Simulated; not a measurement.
# Timings for RbKCl2: PBE, G₀W₀@PBE and more

The system is a crystal of composition RbKCl2. A run at the G₀W₀@PBE level (4 atoms, 4×4×4 k mesh) took 7.8 min, on 2 threads of an Arm Neoverse V2.

Cell: 4 atoms, space group R-3m, edges of 7.914 Å, angles of 33.5°, 33.54 Å³ per atom. Single points, run with an electronic-structure code. Settings: no spin polarisation.

| Method | Basis | k mesh | Gap (eV) | Pressure (GPa) | Largest force (eV/Å) | Wall time | Hardware | Notes |
| --- | --- | --- | --- | --- | --- | --- | --- | --- |
| PBE | PAW, 420 eV | 6×6×6 | 5.05 | 0.7 | 0.018 | 4.5 s | 2 threads, Arm Neoverse V2 | also forces, stress and bands on a path |
| r²SCAN | PAW, 500 eV | 4×4×4 | 5.66 | 0.0 | 0.004 | 2.1 s | 4 threads, Arm Neoverse V2 | also forces and stress |
| HSE06 | PAW, 420 eV | 4×4×4 | 6.35 | 0.4 | 0.022 | 91 s | 2 threads, Arm Neoverse V2 | also forces, stress and bands on a path |
| PBE0 | PAW, 420 eV | 4×4×4 | 7.09 | 0.4 | 0.023 | 90 s | 2 threads, Arm Neoverse V2 | also forces, stress and bands on a path |
| G₀W₀@PBE | PAW, 420 eV | 4×4×4 | 7.68 | – | – | 7.8 min | 2 threads, Arm Neoverse V2 | 400 empty bands; screening to 120 eV; contour deformation |

No ratio to PBE is drawn for the higher levels, since the runs differ in hardware or settings. The 7.68 eV of G₀W₀@PBE is a quasiparticle gap; its starting point has 5.05 eV.

Starting cell: 4 atoms, space group R-3m, edges of 8.022 Å, angles of 33.5°, 34.98 Å³ per atom. Relaxations of cell and atoms, run with an electronic-structure code. Settings: a 6×6×6 k mesh; no spin polarisation. Hardware for each run: 2 threads of an Arm Neoverse V2.

| Method | Basis | Relaxed volume (Å³/atom) | Gap (eV) | Wall time | Notes |
| --- | --- | --- | --- | --- | --- |
| PBEsol | PAW, 420 eV | 32.68 | 4.97 | 12 s |  |
| r²SCAN | PAW, 500 eV | 33.54 | 5.66 | 22 s | also fields on a grid |

No ratio is drawn from the two times, since the runs differ in settings.

The G₀W₀@PBE run was launched with `dft run input.yaml --threads 2 --pin off --max-ram 2211MiB --backend cpu --events-out ev --progress --plain --runs-dir out`.

Each time is the wall time of a single run on a shared host, where other jobs can slow it. The times of the program are those of a development build of December 2026. Gaps are read on the k mesh, which can miss the band edges. The results hold for the settings shown, and need not be converged.
